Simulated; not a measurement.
# Timings for WZn16Sn15P32: PBEsol and HSE06

The system is a supercell of composition WZn16Sn15P32 with a charge of +1 per cell. A run at the HSE06 level (64 atoms, 1×1×1 shifted k mesh) needed 54 s, on one NVIDIA GB200 GPU and 8 threads of an Arm Neoverse V2. Every run below took under a minute.

Cell: 64 atoms, edges of 11.244, 11.244 and 11.281 Å, angles of 90°, 22.28 Å³ per atom. Single point with forces, populations and analysis of states, computed with an electronic-structure code. Settings: plane waves to 420 eV with PAW; a 1×1×1 shifted k mesh; spin-polarised; symmetry off. HSE06 took 54 s on one NVIDIA GB200 GPU and 8 threads of an Arm Neoverse V2. Result: largest force 0.400 eV/Å.

At one k point in this cell, the results of HSE06 may be off.

Starting cell: 64 atoms, edges of 11.244, 11.244 and 11.281 Å, angles of 90°, 22.28 Å³ per atom. Its atoms' positions may differ from those above. Relaxation of the atoms, run with an electronic-structure code. Further output: populations. Settings: plane waves to 420 eV with PAW; a 1×1×1 shifted k mesh; spin-polarised; symmetry off. PBEsol took 11 s on one NVIDIA GB200 GPU and 8 threads of an Arm Neoverse V2. Result: gap 0.30 eV, net moment 1.00 μB.

The HSE06 run was launched with `dft run in.yaml --threads 8 --pin off --max-ram 118750MiB --runs-dir r --events-out ev --progress --plain --backend cuda --devices 0, --max-vram 170GiB`.

Each time is the wall time of a single run on a shared host, where other jobs can slow it. Other jobs may have used the GPU too. The program was a development build of December 2026, and later builds may differ in speed. With spin, its times can include a search for a lower state. Gaps lie between the cell's highest filled and lowest empty level on the k mesh. Results belong to these settings; their convergence is not shown here.
